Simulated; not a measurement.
# How long does B2PLYP take for Be5Te5?

Be5Te5 has 10 atoms, and is taken here as neutral and with spin multiplicity 1. A run at the B2PLYP/def2-TZVPD level (405 basis functions) took 75 s, on 4 threads of an Arm Neoverse V2, building on an earlier run. Every run below took under five minutes.

Neighbour distances: Be–Te 2.27 to 2.47 Å, Be–Be 2.29 to 2.35 Å. Single points, computed with an electronic-structure code. Settings: def2-TZVPD (405 functions); no search from other starts; core potential. Each one ran with 4 threads of an Arm Neoverse V2.

| Method | Energy (hartree) | HOMO–LUMO gap (eV) | Wall time | Notes |
| --- | --- | --- | --- | --- |
| PBE-D4 | −1414.08352 | 0.10 | 18 s | started from an earlier run |
| PBE0-D4 | −1414.19533 | 1.33 | 39 s |  |
| B2PLYP | −1413.27940 | – | 75 s | 20 frozen orbitals; started from an earlier run |

No ratio to PBE-D4 is drawn for PBE0-D4 or B2PLYP, because of different settings or a start from an earlier run.

The B2PLYP run was launched with `dft run in.yaml --threads 4 --pin off --events-out ev --progress --plain --max-ram 6963MiB`.

Times are wall-clock times, each measured once on a shared host, where other jobs can slow it. The program was a development build of December 2026, and later builds may differ in speed. Results belong to these settings; their convergence is not shown here.
